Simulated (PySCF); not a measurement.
C3H10P2Si2 at 2 levels of theory: results, times and hardware

C3H10P2Si2 (SMILES C=CC[SiH]1P[SiH2]P1) has 17 atoms, and is taken here as neutral and with spin multiplicity 1. An NMR calculation at the PBE0/pcSseg-1 level (197 basis functions) finished in 32 s in PySCF, on 1 thread of an Arm Neoverse V1.

Neighbour distances include: Si–P 2.26 to 2.27 Å, Si–C 1.91 Å, C–C 1.32 to 1.49 Å, P–H 1.38 Å. NMR calculations, run with PySCF 2.14.0 (with in-house routines). Settings: density fitting. Each run used 1 thread of an Arm Neoverse V1.

Method     Basis                     Mean C shielding (ppm)  Mean H shielding (ppm)  HOMO–LUMO gap (eV)  Wall time  Notes
CAM-B3LYP  cc-pVDZ (164 functions)   105.8                   27.78                   8.18                32 s
PBE0       pcSseg-1 (197 functions)  89.4                    27.52                   5.85                32 s       also field gradients

No cost ratio is given, since the runs differ in settings.

Each time is the wall time of a single run on a host shared with other jobs, which makes it rough. The results hold for the settings shown, and need not be converged.
